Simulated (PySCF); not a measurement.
# C3H5FNa at 2 levels of theory: results, times and hardware

C3H5FNa has 10 atoms, and is taken here with a charge of +1 and with spin multiplicity 1. A run at the ωB97X-D3(BJ)/def2-TZVP level (186 basis functions) took 13 s in PySCF, on 1 thread of an Arm Neoverse N1. Every run below took under a minute.

Neighbour distances include: Na–F 2.16 Å, Na–C 2.97 Å, C–F 1.42 Å, C–C 1.34 to 1.50 Å. Single points, computed with PySCF 2.14.0 (with in-house routines). Settings: def2-TZVP (186 functions); density fitting. Hardware for each run: 1 thread of an Arm Neoverse N1.
- BP86-D3(BJ): 22 s; energy −379.35190 hartree, HOMO–LUMO gap 5.17 eV
- ωB97X-D3(BJ): 13 s; energy −379.42779 hartree, HOMO–LUMO gap 11.10 eV

At the same numerical settings on the same kind of machine, ωB97X-D3(BJ) took about 0.58 times as long as BP86-D3(BJ). A ratio under one can come from fewer iterations or a quieter host.

Times are wall-clock times, each measured once on a host shared with other jobs, which makes it rough. The results hold for the settings shown, and need not be converged.
